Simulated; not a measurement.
# Timings for PS3: PBE, PBE0 and more

PS3 has 4 atoms, and is taken here with a charge of −1 and with spin multiplicity 1. A run at the PBE0-D4/def2-TZVPD level (181 basis functions) took 2.5 s, on 4 threads of an Arm Neoverse V1, building on an earlier run. Every run below took under ten seconds.

Neighbour distances: S–S 1.97 Å, P–S 1.92 to 2.36 Å. Single points, computed with an electronic-structure code. Settings: def2-TZVPD (181 functions); no search from other starts; started from an earlier run. Each run used 4 threads of an Arm Neoverse V1.

| Method | Energy (hartree) | HOMO–LUMO gap (eV) | Wall time |
| --- | --- | --- | --- |
| PBE-D4 | −1535.44922 | 1.99 | 1.5 s |
| r²SCAN-D4 | −1535.99188 | 2.25 | 3.5 s |
| PBE0-D4 | −1535.55658 | 3.79 | 2.5 s |

No ratio to PBE-D4 is drawn for r²SCAN-D4 or PBE0-D4, because of a start from an earlier run. The highest filled level lies above zero in at least one run, where the extra charge is then held only by the finite basis.

The PBE0-D4 run was launched with `dft run in.yaml --threads 4 --pin off --events-out ev --progress --plain --max-ram 3916MiB`.

Each time is the wall time of a single run on a host shared with other jobs, which makes it rough. The program was a development build of December 2026, and later builds may differ in speed. The results hold for the settings shown, and need not be converged.
